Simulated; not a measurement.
CdGa63As64: results and run times by method

The system is a supercell of composition CdGa63As64 with a charge of −1 per cell. A run at the HSE06 level (128 atoms, 1×1×1 shifted k mesh) took 4.2 min, on one NVIDIA GB200 GPU and 8 threads of an Arm Neoverse V2. Every run below took under five minutes.

Cell: 128 atoms, edges of 16.009 Å, angles of 60°, 22.67 Å³ per atom. Single points with forces, populations and analysis of states, computed with an electronic-structure code. Settings: a 1×1×1 shifted k mesh; no spin polarisation; symmetry off. Each run used one NVIDIA GB200 GPU and 8 threads of an Arm Neoverse V2.

Method  Basis        Gap (eV)  Largest force (eV/Å)  Wall time
r²SCAN  PAW, 500 eV  1.39      0.141                 16 s
HSE06   PAW, 420 eV  –         0.120                 4.2 min

No ratio is drawn from the two times, since the runs differ in settings. At one k point in this cell, the results of HSE06 may be off.

The HSE06 run was launched with:
    dft run in.yaml --threads 8 --pin off --max-ram 118750MiB --runs-dir r --events-out ev --progress --plain --backend cuda --devices 0, --max-vram 170GiB

Times are wall-clock times, each measured once on a host shared with other jobs, which makes it rough. Other jobs may have used the GPU too. The times of the program are those of a development build of December 2026. Gaps lie between the cell's highest filled and lowest empty level on the k mesh. The results hold for the settings shown, and need not be converged.
